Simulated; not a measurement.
# CH2NNa at 6 levels of theory: results, times and hardware

CH2NNa has 5 atoms, and is taken here as neutral and with spin multiplicity 1. A run at the CCSD(T)/def2-TZVPP level (122 basis functions) finished in 8.0 s, on 2 threads of an Arm Neoverse V2. Every run below took under ten seconds.

Neighbour distances include: Na–N 2.13 Å, Na–C 2.60 Å, C–N 1.30 Å, Na–H 2.13 Å. Single points, run with an electronic-structure code. Settings: def2-TZVPP (122 functions). Each run used 2 threads of an Arm Neoverse V2.

| Method | Energy (hartree) | Correlation energy (hartree) | HOMO–LUMO gap (eV) | Wall time | Notes |
| --- | --- | --- | --- | --- | --- |
| PBE-D4 | −256.08344 | – | – | 1.4 s |  |
| r²SCAN-D4 | −256.22926 | – | – | 2.3 s |  |
| B3LYP-D4 | −256.33606 | – | – | 1.2 s |  |
| PBE0-D4 | −256.09913 | – | 2.20 | 1.1 s |  |
| ωB97M-V | −256.26492 | – | – | 4.6 s |  |
| CCSD(T) | −255.87317 | −0.57746 | – | 8.0 s | 3 frozen orbitals |

At the same numerical settings on the same kind of machine, r²SCAN-D4 took about 1.6 times as long as PBE-D4, ωB97M-V about 3.3 times and CCSD(T) about 5.7 times.

The CCSD(T) run was launched with `dft run in.yaml --threads 2 --pin off --events-out ev --progress --plain --max-ram 4352MiB`.

Each time is the wall time of a single run on a host shared with other jobs, which makes it rough. The times of the program are those of a development build of December 2026. Unless noted, its times include a search for a lower state from other starts. Results belong to these settings; their convergence is not shown here.
